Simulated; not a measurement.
# How long does full CI take for LiSi?

LiSi has 2 atoms, and is taken here with a charge of +1 and with spin multiplicity 3, which need not be its ground state. A run at the full CI/cc-pVTZ level (64 basis functions) finished in 9.5 s, on 1 thread of an Arm Neoverse V1. Every run below took under a minute.

Neighbour distances: Li–Si 2.44 Å. Single points, computed with an electronic-structure code.

| Method | Basis | Energy (hartree) | Correlation energy (hartree) | Wall time | Hardware | Notes |
| --- | --- | --- | --- | --- | --- | --- |
| PBE | cc-pVTZ (64 functions) | −296.50880 | – | 4.0 s | 1 thread, Arm Neoverse V1 | unrestricted |
| B97M-V | cc-pVTZ (64 functions) | −296.63119 | – | 13 s | 1 thread, Arm Neoverse V1 | unrestricted |
| r²SCAN | cc-pVTZ (64 functions) | −296.64999 | – | 9.0 s | 1 thread, Arm Neoverse V1 | unrestricted |
| HF | cc-pVTZ (64 functions) | −296.11475 | – | 0.66 s | 1 thread, Arm Neoverse V1 | unrestricted |
| B3LYP | cc-pVTZ (64 functions) | −296.70774 | – | 2.3 s | 1 thread, Arm Neoverse V1 | unrestricted |
| PBE0 | cc-pVTZ (64 functions) | −296.54179 | – | 1.6 s | 1 thread, Arm Neoverse V1 | unrestricted |
| ωB97M-V | cc-pVTZ (64 functions) | −296.65628 | – | 7.5 s | 1 thread, Arm Neoverse V1 | unrestricted |
| B2PLYP | cc-pVTZ (64 functions) | −296.55154 | – | 2.5 s | 1 thread, Arm Neoverse V1 | 6 frozen orbitals; unrestricted |
| MP2 | def2-TZVP (51 functions) | −296.16156 | −0.05813 | 0.18 s | 1 thread, Arm Neoverse V1 | 6 frozen orbitals; restricted open-shell; no search from other starts |
| RPA@PBE | cc-pVTZ (64 functions) | −296.24882 | −0.14186 | 6.0 s | 1 thread, Arm Neoverse V1 | 6 frozen orbitals; unrestricted |
| CCSD(T) | cc-pVTZ (64 functions) | −296.19078 | −0.07602 | 1.7 s | 1 thread, Arm Neoverse V1 | 6 frozen orbitals; unrestricted |
| CCSD(T) | def2-QZVPP (105 functions) | −296.19625 | −0.07891 | 2.1 s | 4 threads, Arm Neoverse V1 | 6 frozen orbitals; unrestricted |
| CCSDT | def2-SVP (27 functions) | −296.07575 | −0.07552 | 3.7 s | 1 thread, AMD EPYC 7B13 (Zen 3) | no frozen orbitals; restricted open-shell; no search from other starts; density fitting |
| CCSDT(Q) | cc-pVTZ (64 functions) | −296.19159 | −0.07683 | 17 s | 1 thread, Arm Neoverse V1 | 6 frozen orbitals; unrestricted |
| full CI | cc-pVTZ (64 functions) | −296.19154 | – | 9.5 s | 1 thread, Arm Neoverse V1 | 6 frozen orbitals; restricted open-shell |

No ratio to PBE/cc-pVTZ is drawn for the higher levels, because of different hardware or settings or searches for a lower state. CCSDT(Q)/cc-pVTZ lies 0.81 millihartree below CCSD(T)/cc-pVTZ.

The full CI/cc-pVTZ run was launched with `dft run in.yaml --threads 1 --pin off --events-out ev --progress --plain --max-ram 2393MiB`.

Each time is the wall time of a single run on a host shared with other jobs, which makes it rough. The times of the program are those of a development build of December 2026. Unless noted, its times include a search for a lower state from other starts. The results hold for the settings shown, and need not be converged.
